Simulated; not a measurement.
# The cost of calculations on C4H6OS

C4H6OS (SMILES O=CC1(S)CC1) has 12 atoms, and is taken here as neutral and with spin multiplicity 1. A run at the CCSD(T)/def2-SVP level (118 basis functions) took 20 s, on 2 threads of an Arm Neoverse V2. Every run below took under a minute.

Neighbour distances include: C–S 1.80 Å, C–O 1.21 Å, C–C 1.48 to 1.53 Å, S–H 1.36 Å. Single points, computed with an electronic-structure code. Hardware for each run: 2 threads of an Arm Neoverse V2.
- PBE0 (def2-SVPD, 178 functions; also forces): 7.2 s; energy −628.73402 hartree, HOMO–LUMO gap 6.14 eV, dipole 1.91 D
- MP2 (def2-TZVPP, 281 functions; 10 frozen orbitals): 9.9 s; energy −628.47818 hartree, correlation energy −1.06278 hartree
- CCSD(T) (def2-SVP, 118 functions; 10 frozen orbitals): 20 s; energy −627.95392 hartree, correlation energy −0.93658 hartree

No ratio to PBE0/def2-SVPD is drawn for MP2/def2-TZVPP or CCSD(T)/def2-SVP, since the runs differ in settings.

Another geometry was used too. Neighbour distances include: C–S 1.81 Å, C–O 1.20 Å, C–C 1.48 to 1.51 Å, S–H 1.33 Å. Single point, computed with an electronic-structure code. Settings: def2-SVP (118 functions); no search from other starts. r²SCAN-D4 took 2.6 s on 2 threads of an Arm Neoverse V2. Result: energy −628.95138 hartree, HOMO–LUMO gap 3.97 eV.

The CCSD(T)/def2-SVP run was launched with `dft run input.yaml --threads 2 --pin off --max-ram 5220MiB --events-out events.jsonl --progress --plain --runs-dir runs`.

Times are wall-clock times, each measured once on a host shared with other jobs, which makes it rough. The times of the program are those of a development build of December 2026. Unless noted, its times include a search for a lower state from other starts. The results hold for the settings shown, and need not be converged.
